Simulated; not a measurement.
What HF and r²SCAN cost for C2H2SiSn

C2H2SiSn (SMILES C#C[SiH]=[Sn]) has 6 atoms, and is taken here as neutral and with spin multiplicity 1. A run at the r²SCAN-D4/def2-SVP level (82 basis functions) finished in 1.4 s, on 2 threads of an Arm Neoverse V1.

Neighbour distances include: Sn–Si 2.42 Å, Si–C 1.85 Å, C–C 1.20 Å, Si–H 1.47 Å. Single points, run with an electronic-structure code. Each run used 2 threads of an Arm Neoverse V1.

Method     Basis                    Energy (hartree)  Wall time  Notes
r²SCAN-D4  def2-SVP (82 functions)  −580.94853        1.4 s      no search from other starts; core potential
HF         STO-3G (48 functions)    −6324.68065       0.38 s

No ratio is drawn from the two times, since the runs differ in settings.

The r²SCAN-D4/def2-SVP run was launched with:
    dft run input.yaml --threads 2 --pin off --max-ram 4350MiB --events-out events.jsonl --progress --plain --runs-dir runs

Each time is the wall time of a single run on a host shared with other jobs, which makes it rough. The times of the program are those of a development build of December 2026. Unless noted, its times include a search for a lower state from other starts. Results belong to these settings; their convergence is not shown here.
